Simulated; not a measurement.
# Timings for ZnSi18N24: PBEsol and HSE06

The system is a supercell of composition ZnSi18N24. A run at the HSE06 level (43 atoms, 1×1×1 shifted k mesh) took 11 s, on one NVIDIA GB300 GPU and 8 threads of an Arm Neoverse V2. Every run below took under a minute.

Cell: 43 atoms, edges of 7.625, 7.625 and 8.731 Å, angles of 90°, 90° and 120°, 10.22 Å³ per atom. Single point with forces, populations and analysis of states, run with an electronic-structure code. Settings: plane waves to 420 eV with PAW; a 1×1×1 shifted k mesh; no spin polarisation; symmetry off. HSE06 took 11 s on one NVIDIA GB300 GPU and 8 threads of an Arm Neoverse V2. Result: gap 3.29 eV, largest force 0.156 eV/Å.

At one k point in this cell, the results of HSE06 may be off.

Starting cell: 43 atoms, edges of 7.625, 7.625 and 8.731 Å, angles of 90°, 90° and 120°, 10.22 Å³ per atom. Its atoms' positions may differ from those above. Relaxation of the atoms, computed with an electronic-structure code. Further output: populations. Settings: plane waves to 420 eV with PAW; a 1×1×1 shifted k mesh; no spin polarisation; symmetry off. PBEsol took 8.7 s on one NVIDIA GB300 GPU and 8 threads of an Arm Neoverse V2. Result: gap 2.43 eV.

Each time is the wall time of a single run on a shared host, where other jobs can slow it. Other jobs may have used the GPU too. The program was a development build of December 2026, and later builds may differ in speed. Gaps lie between the cell's highest filled and lowest empty level on the k mesh. The 1×1×1 mesh is coarse, and a denser one would cost more. Results belong to these settings; their convergence is not shown here.
